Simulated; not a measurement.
The cost of calculations on C3O2

C3O2 (SMILES O=C=C1[C]O1) has 5 atoms, and is taken here as neutral and with spin multiplicity 1. A run at the r²SCAN-D4/def2-SVP level (70 basis functions) took 5.8 s, on 1 thread of an AMD EPYC (Zen 3). Every run below took under ten seconds.

Neighbour distances: C–O 1.16 to 1.47 Å, C–C 1.28 to 1.42 Å. Single points, run with an electronic-structure code. Each one ran with 1 thread of an AMD EPYC (Zen 3).

Method     Basis                    Energy (hartree)  Wall time  Notes
r²SCAN-D4  def2-SVP (70 functions)  −264.22880        5.8 s      no search from other starts
HF         STO-3G (25 functions)    −259.65149        1.1 s

No cost ratio is given, since the runs differ in settings. A busy host probably lengthened the run of r²SCAN-D4/def2-SVP.

The r²SCAN-D4/def2-SVP run was launched with:
    dft run input.yaml --threads 1 --pin off --max-ram 2610MiB --events-out events.jsonl --progress --plain --runs-dir runs

Each time is the wall time of a single run on a host shared with other jobs, which makes it rough. The times of the program are those of a development build of December 2026. Unless noted, its times include a search for a lower state from other starts. Results belong to these settings; their convergence is not shown here.
